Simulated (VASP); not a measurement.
# Be4Zn4O8 at 2 levels of theory: results, times and hardware

The system is an interface cell of composition Be4Zn4O8. A run at the HSE06 level (16 atoms, 3×4×1 k mesh) took 24 min in VASP, on one NVIDIA H100 GPU and 1 MPI rank on an AMD EPYC 7R13 (Zen 3).

Cell: 16 atoms, edges of 4.347, 2.693 and 11.338 Å, angles of 90°. Single points with forces and stress, run with VASP 6.6.1. Settings: plane waves to 520 eV with PAW (Be, O, Zn); no spin polarisation.
- PBEsol (4×6×2 mesh): 3.2 min with 1 MPI rank on an AMD EPYC (Zen 5); gap 1.73 eV, largest force 0.086 eV/Å
- HSE06 (3×4×1 mesh; PRECFOCK = Fast): 24 min on one NVIDIA H100 GPU and 1 MPI rank on an AMD EPYC 7R13 (Zen 3); gap 3.51 eV, largest force 0.117 eV/Å

No cost ratio is given, since the runs differ in hardware and settings. The time of HSE06 includes a first step with PBE, which took 53 s.

Each step of the HSE06 run was launched with `mpirun -np 1 vasp_std > vasp.out`.

Times are wall-clock times, each measured once on a host shared with other jobs, which makes it rough. Other jobs may have used the GPU too. Gaps lie between the cell's highest filled and lowest empty level on the k mesh. The results hold for the settings shown, and need not be converged.
